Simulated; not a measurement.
# How long does CCSD(T) take for Si3H2O?

Si3H2O has 6 atoms, and is taken here as neutral and with spin multiplicity 1. A run at the CCSD(T)/def2-TZVP level (154 basis functions) needed 15 s, on 1 thread of an Intel Xeon 6975P-C (Granite Rapids). Every run below took under a minute.

Neighbour distances: Si–Si 2.42 Å, Si–O 1.72 Å, Si–H 1.50 to 1.51 Å. Single points, run with an electronic-structure code. Each run used 1 thread of an Intel Xeon 6975P-C (Granite Rapids).
- PBE0 (def2-TZVPD, 187 functions; also forces): 5.4 s; energy −944.49201 hartree, HOMO–LUMO gap 3.01 eV, dipole 0.85 D
- CCSD(T) (def2-TZVP, 154 functions; 16 frozen orbitals): 15 s; energy −943.45818 hartree, correlation energy −0.60820 hartree

No ratio is drawn from the two times, since the runs differ in settings.

Another geometry was used too. Neighbour distances: Si–Si 2.37 Å, Si–O 1.67 to 1.68 Å, Si–H 1.48 to 1.50 Å. Single point, run with an electronic-structure code. Settings: def2-SVP (78 functions); no search from other starts. r²SCAN-D4 took 1.3 s on 1 thread of an Intel Xeon 6975P-C (Granite Rapids). Result: energy −944.40880 hartree, HOMO–LUMO gap 1.18 eV.

The CCSD(T)/def2-TZVP run was launched with `dft run input.yaml --threads 1 --pin off --max-ram 2610MiB --events-out events.jsonl --progress --plain --runs-dir runs`.

Times are wall-clock times, each measured once on a shared host, where other jobs can slow it. The program was a development build of December 2026, and later builds may differ in speed. Unless noted, its times include a search for a lower state from other starts. The results hold for the settings shown, and need not be converged.
